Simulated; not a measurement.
# The cost of calculations on C3H6AlI

C3H6AlI has 11 atoms, and is taken here as neutral and with spin multiplicity 1. A run at the CCSD(T)/def2-TZVPP level (269 basis functions) took 4.4 min, on 4 threads of an Arm Neoverse V2.

Neighbour distances include: Al–I 2.87 Å, C–I 2.19 Å, Al–C 1.90 to 1.94 Å, C–C 1.60 Å. Single points, computed with an electronic-structure code. Settings: core potential. Each one ran with 4 threads of an Arm Neoverse V2.

| Method | Basis | Energy (hartree) | Correlation energy (hartree) | HOMO–LUMO gap (eV) | Dipole (D) | Wall time | Notes |
| --- | --- | --- | --- | --- | --- | --- | --- |
| PBE-D4 | def2-TZVPP (269 functions) | −657.76227 | – | 1.98 | 2.13 | 2.7 s | also forces |
| r²SCAN-D4 | def2-TZVPP (269 functions) | −658.08423 | – | 2.35 | 2.25 | 5.5 s | also forces |
| B3LYP-D4 | def2-TZVPP (269 functions) | −658.20128 | – | 3.53 | 2.30 | 5.5 s | also forces |
| PBE0-D4 | def2-TZVPP (269 functions) | −657.82618 | – | 3.94 | – | 3.4 s |  |
| ωB97X-V | def2-TZVPP (269 functions) | −657.97760 | – | 8.27 | – | 8.5 s |  |
| B2PLYP | def2-TZVPP (269 functions) | −657.66688 | – | – | – | 6.5 s | 12 frozen orbitals |
| MP2 | def2-QZVPP (503 functions) | −656.97276 | −1.30019 | – | – | 22 s | 12 frozen orbitals |
| CCSD(T) | def2-TZVPP (269 functions) | −656.79478 | −1.13562 | – | – | 4.4 min | 12 frozen orbitals |

At the same numerical settings on the same kind of machine, r²SCAN-D4/def2-TZVPP took about 2.0 times as long as PBE-D4/def2-TZVPP, and B3LYP-D4/def2-TZVPP about 2.0 times. No ratio to PBE-D4/def2-TZVPP is drawn for the other higher levels, since the runs differ in settings.

The CCSD(T)/def2-TZVPP run was launched with `dft run in.yaml --threads 4 --pin off --events-out ev --progress --plain --max-ram 10444MiB`.

Times are wall-clock times, each measured once on a shared host, where other jobs can slow it. The program was a development build of December 2026, and later builds may differ in speed. Unless noted, its times include a search for a lower state from other starts. Results belong to these settings; their convergence is not shown here.
